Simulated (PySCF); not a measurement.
# Timings for C4H5FO: mPW1PW91 and PBE0

C4H5FO (SMILES CC=CC(=O)F) has 11 atoms, and is taken here as neutral and with spin multiplicity 1. An NMR calculation at the PBE0/pcSseg-1 level (127 basis functions) took 8.0 s in PySCF, on 1 thread of an Arm Neoverse V2. Every run below took under a minute.

Neighbour distances: C–F 1.34 Å, C–O 1.19 Å, C–C 1.34 to 1.48 Å, C–H 1.09 to 1.10 Å. NMR calculations, run with PySCF 2.14.0 (with in-house routines). Settings: density fitting. Hardware for each run: 1 thread of an Arm Neoverse V2.
- PBE0 (pcSseg-1, 127 functions; continuum solvent, dimethylsulfoxide): 8.0 s; mean C shielding 63.8 ppm, mean H shielding 27.12 ppm, HOMO–LUMO gap 6.46 eV
- mPW1PW91 (pcSseg-2, 286 functions): 30 s; mean C shielding 61.7 ppm, mean H shielding 27.32 ppm, HOMO–LUMO gap 6.52 eV

No cost ratio is given, since the runs differ in settings.

Each time is the wall time of a single run on a host shared with other jobs, which makes it rough. Results belong to these settings; their convergence is not shown here.
